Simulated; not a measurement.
The cost of calculations on RuCl3

RuCl3 has 4 atoms, and is taken here as neutral and with spin multiplicity 2. A run at the RPA@PBE/def2-TZVP level (151 basis functions) took 9.0 s, on 4 threads of an Arm Neoverse N1, building on an earlier run. Every run below took under five minutes.

Neighbour distances: Ru–Cl 2.22 Å. Single points, run with an electronic-structure code. Settings: def2-TZVP (151 functions); unrestricted; no search from other starts; core potential; started from an earlier run. Each run used 4 threads of an Arm Neoverse N1.

Method      Energy (hartree)  Correlation energy (hartree)  Dipole (D)  Wall time  Notes
LDA         −1471.00197       –                             –           9.0 s
PBE-D4      −1475.09479       –                             –           12 s
r²SCAN-D4   −1475.57090       –                             –           28 s
PBE0-D4     −1475.14622       –                             0.46        19 s       also forces
r²SCAN0-D4  −1475.49395       –                             –           41 s
ωB97X-V     −1475.34585       –                             –           73 s
PBE-QIDH    −1474.76219       –                             –           15 s       15 frozen orbitals
RPA@PBE     −1474.19606       −1.58059                      –           9.0 s      15 frozen orbitals

No ratio to PBE-D4 is drawn for the higher levels, because of different settings or a start from an earlier run. ⟨S²⟩ of the unrestricted determinant reaches 1.76, against 0.75 for a pure spin state.

The RPA@PBE run was launched with:
    dft run in.yaml --threads 4 --pin off --events-out ev --progress --plain --max-ram 3916MiB

Times are wall-clock times, each measured once on a shared host, where other jobs can slow it. The program was a development build of December 2026, and later builds may differ in speed. Results belong to these settings; their convergence is not shown here.
